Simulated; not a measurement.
# As3P at 3 levels of theory: results, times and hardware

As3P has 4 atoms, and is taken here with a charge of +1 and with spin multiplicity 2. A run at the PBE0-D4/def2-TZVP level (181 basis functions) finished in 14 s, on 4 threads of an Arm Neoverse V2, building on an earlier run. Every run below took under a minute.

Neighbour distances: As–As 2.43 Å, As–P 2.34 Å. Single points, computed with an electronic-structure code. Settings: def2-TZVP (181 functions); unrestricted; no search from other starts; started from an earlier run. Each one ran with 4 threads of an Arm Neoverse V2.

| Method | Energy (hartree) | Wall time |
| --- | --- | --- |
| PBE-D4 | −7047.63106 | 8.5 s |
| r²SCAN-D4 | −7048.71660 | 25 s |
| PBE0-D4 | −7047.83354 | 14 s |

No ratio to PBE-D4 is drawn for r²SCAN-D4 or PBE0-D4, because of a start from an earlier run.

The PBE0-D4 run was launched with `dft run in.yaml --threads 4 --pin off --events-out ev --progress --plain --max-ram 3916MiB`.

Each time is the wall time of a single run on a shared host, where other jobs can slow it. The times of the program are those of a development build of December 2026. Results belong to these settings; their convergence is not shown here.
